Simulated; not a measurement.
# C5H2ClFO2 at 3 levels of theory: results, times and hardware

C5H2ClFO2 (SMILES O=c1cc(F)c(Cl)co1) has 11 atoms, and is taken here as neutral and with spin multiplicity 1. A run at the CCSD(T)/def2-SVP level (140 basis functions) needed 35 s, on 4 threads of an Arm Neoverse V1.

Neighbour distances include: C–Cl 1.71 Å, C–F 1.31 Å, C–O 1.19 to 1.41 Å, C–C 1.35 to 1.45 Å. Single points, computed with an electronic-structure code. Each run used 4 threads of an Arm Neoverse V1.

| Method | Basis | Energy (hartree) | Correlation energy (hartree) | Wall time | Notes |
| --- | --- | --- | --- | --- | --- |
| MP2 | def2-TZVPP (318 functions) | −900.97781 | −1.65301 | 11 s | 13 frozen orbitals |
| CCSD(T) | def2-SVP (140 functions) | −900.02998 | −1.38739 | 35 s | 13 frozen orbitals |

No cost ratio is given, since the runs differ in settings.

Another geometry was used too. Neighbour distances include: C–Cl 1.72 Å, C–F 1.33 Å, C–O 1.20 to 1.39 Å, C–C 1.35 to 1.45 Å. Single point, computed with an electronic-structure code. Settings: def2-SVP (140 functions); no search from other starts. r²SCAN-D4 took 1.9 s on 4 threads of an Arm Neoverse V1. Result: energy −901.47780 hartree.

The CCSD(T)/def2-SVP run was launched with `dft run input.yaml --threads 4 --pin off --max-ram 7830MiB --events-out events.jsonl --progress --plain --runs-dir runs`.

Each time is the wall time of a single run on a shared host, where other jobs can slow it. The times of the program are those of a development build of December 2026. Unless noted, its times include a search for a lower state from other starts. Results belong to these settings; their convergence is not shown here.
